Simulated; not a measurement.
# C2SeSn: results and run times by method

C2SeSn (SMILES [Se]=C=[C]=[Sn]) has 4 atoms, and is taken here as neutral and with spin multiplicity 1. A run at the CCSD(T)/def2-TZVPP level (160 basis functions) needed 18 s, on 2 threads of an Arm Neoverse V2. Every run below took under a minute.

Neighbour distances: Sn–C 1.97 Å, C–Se 1.72 Å, C–C 1.28 Å. Single points, computed with an electronic-structure code. Settings: core potential. Hardware for each run: 2 threads of an Arm Neoverse V2.

| Method | Basis | Energy (hartree) | Correlation energy (hartree) | HOMO–LUMO gap (eV) | Dipole (D) | Wall time | Notes |
| --- | --- | --- | --- | --- | --- | --- | --- |
| PBE0 | def2-TZVPD (187 functions) | −2691.65857 | – | 3.10 | 4.44 | 7.8 s | also forces |
| CCSD(T) | def2-TZVPP (160 functions) | −2689.78235 | −0.90403 | – | – | 18 s | 15 frozen orbitals |

No cost ratio is given, since the runs differ in settings.

Another geometry was used too. Neighbour distances: Sn–C 2.01 Å, C–Se 1.71 Å, C–C 1.26 Å. Single point, computed with an electronic-structure code. Settings: def2-SVP (86 functions); no search from other starts; core potential. r²SCAN-D4 took 1.4 s on 2 threads of an Arm Neoverse V2. Result: energy −2691.68269 hartree.

The CCSD(T)/def2-TZVPP run was launched with `dft run input.yaml --threads 2 --pin off --max-ram 4350MiB --events-out events.jsonl --progress --plain --runs-dir runs`.

Each time is the wall time of a single run on a host shared with other jobs, which makes it rough. The times of the program are those of a development build of December 2026. Unless noted, its times include a search for a lower state from other starts. The results hold for the settings shown, and need not be converged.
